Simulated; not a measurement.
# How long does CCSD(T) take for C5H6OS?

C5H6OS (SMILES Cc1ccc(O)s1) has 13 atoms, and is taken here as neutral and with spin multiplicity 1. A run at the CCSD(T)/def2-SVP level (132 basis functions) finished in 27 s, on 2 threads of an Arm Neoverse V2. Every run below took under a minute.

Neighbour distances include: C–S 1.76 Å, C–O 1.35 Å, C–C 1.37 to 1.50 Å, O–H 0.97 Å. Single points, run with an electronic-structure code. Each one ran with 2 threads of an Arm Neoverse V2.

| Method | Basis | Energy (hartree) | Correlation energy (hartree) | Wall time | Notes |
| --- | --- | --- | --- | --- | --- |
| MP2 | def2-TZVPP (312 functions) | −666.53428 | −1.22065 | 11 s | 11 frozen orbitals |
| CCSD(T) | def2-SVP (132 functions) | −665.93826 | −1.07008 | 27 s | 11 frozen orbitals |

No ratio is drawn from the two times, since the runs differ in settings.

Another geometry was used too. Neighbour distances include: C–S 1.74 Å, C–O 1.35 Å, C–C 1.35 to 1.49 Å, O–H 0.96 Å. Single point, run with an electronic-structure code. Settings: def2-SVP (132 functions); no search from other starts. r²SCAN-D4 took 2.5 s on 2 threads of an Arm Neoverse V2. Result: energy −667.04111 hartree, HOMO–LUMO gap 4.43 eV.

The CCSD(T)/def2-SVP run was launched with `dft run input.yaml --threads 2 --pin off --max-ram 5220MiB --events-out events.jsonl --progress --plain --runs-dir runs`.

Times are wall-clock times, each measured once on a host shared with other jobs, which makes it rough. The program was a development build of December 2026, and later builds may differ in speed. Unless noted, its times include a search for a lower state from other starts. Results belong to these settings; their convergence is not shown here.
